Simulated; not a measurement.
# Timings for CH6FKSi2: HF and r²SCAN

CH6FKSi2 (SMILES F[Si+]([KH-])C[SiH3]) has 11 atoms, and is taken here as neutral and with spin multiplicity 1. A run at the r²SCAN-D4/def2-SVP level (118 basis functions) needed 3.6 s, on 2 threads of an Arm Neoverse V1.

Neighbour distances include: K–Si 3.20 Å, Si–F 1.65 Å, Si–C 1.89 to 1.92 Å, K–H 1.79 Å. Single points, computed with an electronic-structure code. Hardware for each run: 2 threads of an Arm Neoverse V1.

| Method | Basis | Energy (hartree) | Wall time | Notes |
| --- | --- | --- | --- | --- |
| r²SCAN-D4 | def2-SVP (118 functions) | −1319.89538 | 3.6 s | no search from other starts |
| HF | STO-3G (47 functions) | −1303.12063 | 0.24 s |  |

No cost ratio is given, since the runs differ in settings.

The r²SCAN-D4/def2-SVP run was launched with `dft run input.yaml --threads 2 --pin off --max-ram 4350MiB --events-out events.jsonl --progress --plain --runs-dir runs`.

Times are wall-clock times, each measured once on a shared host, where other jobs can slow it. The program was a development build of December 2026, and later builds may differ in speed. Unless noted, its times include a search for a lower state from other starts. The results hold for the settings shown, and need not be converged.
